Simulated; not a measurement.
# What PBE and CCSD(T) cost for P2F

P2F has 3 atoms, and is taken here with a charge of +1 and with spin multiplicity 3, which need not be its ground state. A run at the CCSD(T)/def2-QZVPP level (197 basis functions) finished in 2.7 min, on 4 threads of an Arm Neoverse V1. Every run below took under ten minutes.

Neighbour distances: P–P 2.28 Å, P–F 1.61 Å. Single points, computed with an electronic-structure code.

| Method | Basis | Energy (hartree) | Correlation energy (hartree) | Wall time | Hardware | Notes |
| --- | --- | --- | --- | --- | --- | --- |
| PBE | cc-pVDZ (50 functions) | −781.76204 | – | 12 s | 1 thread, Intel Xeon at 2.5 GHz | unrestricted |
| B97M-V | cc-pVDZ (50 functions) | −781.94976 | – | 30 s | 1 thread, Intel Xeon at 2.5 GHz | unrestricted |
| r²SCAN | cc-pVDZ (50 functions) | −782.06516 | – | 19 s | 1 thread, Intel Xeon at 2.5 GHz | unrestricted |
| HF | cc-pVDZ (50 functions) | −780.57309 | – | 13 s | 1 thread, Intel Xeon at 2.5 GHz | unrestricted |
| B3LYP | cc-pVDZ (50 functions) | −782.19471 | – | 4.2 s | 1 thread, Intel Xeon at 2.5 GHz | unrestricted |
| PBE0 | cc-pVDZ (50 functions) | −781.80584 | – | 4.8 s | 1 thread, Intel Xeon at 2.5 GHz | unrestricted |
| ωB97M-V | cc-pVDZ (50 functions) | −782.10179 | – | 14 s | 1 thread, Intel Xeon at 2.5 GHz | unrestricted |
| B2PLYP | cc-pVDZ (50 functions) | −781.83163 | – | 11 s | 1 thread, Intel Xeon at 2.5 GHz | 11 frozen orbitals; unrestricted |
| MP2 | def2-SVP (50 functions) | −780.61880 | −0.35559 | 0.80 s | 1 thread, Intel Xeon at 2.5 GHz | 11 frozen orbitals; unrestricted; no search from other starts; density fitting |
| RPA@PBE | cc-pVDZ (50 functions) | −781.14069 | −0.60999 | 17 s | 1 thread, Intel Xeon at 2.5 GHz | 11 frozen orbitals; unrestricted |
| MRCISD+Q(6,5) | STO-3G (23 functions) | −771.71850 | – | 1.8 s | 1 thread, Intel Xeon at 2.5 GHz | frozen core; restricted open-shell; no search from other starts |
| CCSD(T) | cc-pVDZ (50 functions) | −780.97738 | −0.40429 | 80 s | 1 thread, Intel Xeon at 2.5 GHz | 11 frozen orbitals; unrestricted |
| CCSD(T) | def2-TZVPP (115 functions) | −781.15936 | −0.51538 | 24 s | 1 × NVIDIA H100 + 2 threads, AMD EPYC 7R13 (Zen 3) | 11 frozen orbitals; unrestricted |
| CCSD(T) | def2-QZVPP (197 functions) | −781.22319 | −0.55450 | 2.7 min | 4 threads, Arm Neoverse V1 | 11 frozen orbitals; unrestricted |
| CCSDT(Q) | cc-pVDZ (50 functions) | −780.98092 | −0.40782 | 7.7 min | 1 thread, Intel Xeon at 2.5 GHz | 11 frozen orbitals; unrestricted |

No ratio to PBE/cc-pVDZ is drawn for the higher levels, because of different hardware or settings or searches for a lower state. ⟨S²⟩ of the unrestricted determinant reaches 2.34, against 2.00 for a pure spin state. CCSDT(Q)/cc-pVDZ lies 3.54 millihartree below CCSD(T)/cc-pVDZ. The T1 diagnostic reaches 0.081, so coupled cluster is less dependable here than usual. A busy host probably lengthened the run of HF/cc-pVDZ.

The CCSD(T)/def2-QZVPP run was launched with `dft run in.yaml --threads 4 --pin off --events-out ev --progress --plain --max-ram 9574MiB`.

Each time is the wall time of a single run on a host shared with other jobs, which makes it rough. Other jobs may have used the GPU too. The times of the program are those of a development build of December 2026. Unless noted, its times include a search for a lower state from other starts. Results belong to these settings; their convergence is not shown here.
